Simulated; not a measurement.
# How long does r²SCANh take for B2SiNH5?

B2SiNH5 (SMILES NB1B[SiH2]1) has 9 atoms, and is taken here as neutral and with spin multiplicity 1. A geometry optimisation at the r²SCANh/def2-SVP level (85 basis functions) needed 60 s, on 2 threads of an Arm Neoverse V1. Every run below took under five minutes.

Neighbour distances at the start include: B–Si 1.77 to 1.84 Å, B–N 1.46 Å, B–B 1.76 Å, Si–H 1.48 to 1.52 Å. Geometry optimisations, computed with an electronic-structure code. Settings: def2-SVP (85 functions).

| Method | Energy (hartree) | Dipole (D) | Wall time | Hardware |
| --- | --- | --- | --- | --- |
| PBE-D4 | −396.44165 | 3.99 | 22 s | 2 threads, Arm Neoverse V2 |
| r²SCANh | −396.63747 | 3.95 | 60 s | 2 threads, Arm Neoverse V1 |

No cost ratio is given, since the runs differ in hardware and settings.

The r²SCANh run was launched with `dft run input.yaml --threads 2 --pin off --max-ram 3072MiB --backend cpu --events-out ev --progress --plain --runs-dir out`.

Each time is the wall time of a single run on a host shared with other jobs, which makes it rough. The times of the program are those of a development build of December 2026. Unless noted, its times include a search for a lower state from other starts. The results hold for the settings shown, and need not be converged.
